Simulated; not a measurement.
# BSi128C128 at 2 levels of theory: results, times and hardware

The system is a supercell of composition BSi128C128. A run at the HSE06 level (257 atoms, 1×1×1 shifted k mesh) took 6.3 min, on one NVIDIA GB200 GPU and 8 threads of an Arm Neoverse V2.

Cell: 257 atoms, edges of 12.312, 10.663 and 20.152 Å, angles of 90°, 10.29 Å³ per atom. Single point with forces, populations and analysis of states, computed with an electronic-structure code. Settings: plane waves to 420 eV with PAW; a 1×1×1 shifted k mesh; spin-polarised; symmetry off. HSE06 took 6.3 min on one NVIDIA GB200 GPU and 8 threads of an Arm Neoverse V2. Result: largest force 0.173 eV/Å.

At one k point in this cell, the results of HSE06 may be off.

Starting cell: 257 atoms, edges of 12.312, 10.663 and 20.152 Å, angles of 90°, 10.29 Å³ per atom. Its atoms' positions may differ from those above. Relaxation of the atoms, computed with an electronic-structure code. Further output: populations. Settings: plane waves to 420 eV with PAW; a 1×1×1 shifted k mesh; spin-polarised; symmetry off. PBEsol took 33 s on one NVIDIA GB200 GPU and 8 threads of an Arm Neoverse V2. Result: gap 0.60 eV, net moment 1.00 μB.

The HSE06 run was launched with `dft run in.yaml --threads 8 --pin off --max-ram 118750MiB --runs-dir r --events-out ev --progress --plain --backend cuda --devices 0, --max-vram 170GiB`.

Times are wall-clock times, each measured once on a host shared with other jobs, which makes it rough. Other jobs may have used the GPU too. The program was a development build of December 2026, and later builds may differ in speed. With spin, its times can include a search for a lower state. Gaps lie between the cell's highest filled and lowest empty level on the k mesh. Results belong to these settings; their convergence is not shown here.
